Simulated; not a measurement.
# What PBE and r²SCAN cost for YTl

The system is a crystal of composition YTl. A relaxation of cell and atoms at the r²SCAN level (4 atoms, 10×10×10 k mesh) took 46 s, on 1 thread of a virtual AMD Turin (Zen 5).

Starting cell: 4 atoms, space group Fd-3m, edges of 5.371 Å, angles of 60°, 27.39 Å³ per atom. Relaxations of cell and atoms, run with an electronic-structure code. Settings: a 10×10×10 k mesh; no spin polarisation.

| Method | Basis | Relaxed volume (Å³/atom) | Gap (eV) | Wall time | Hardware |
| --- | --- | --- | --- | --- | --- |
| PBE | PAW, 420 eV | 29.82 | none | 33 s | 1 thread, Arm Neoverse V1 |
| r²SCAN | PAW, 500 eV | 28.95 | none | 46 s | 1 thread, virtual AMD Turin (Zen 5) |

No cost ratio is given, since the runs differ in hardware and settings.

The r²SCAN run was launched with `dft run input.yaml --threads 1 --pin off --max-ram 3072MiB --backend cpu --events-out ev --progress --plain --runs-dir out`.

Times are wall-clock times, each measured once on a shared host, where other jobs can slow it. The times of the program are those of a development build of December 2026. The results hold for the settings shown, and need not be converged.
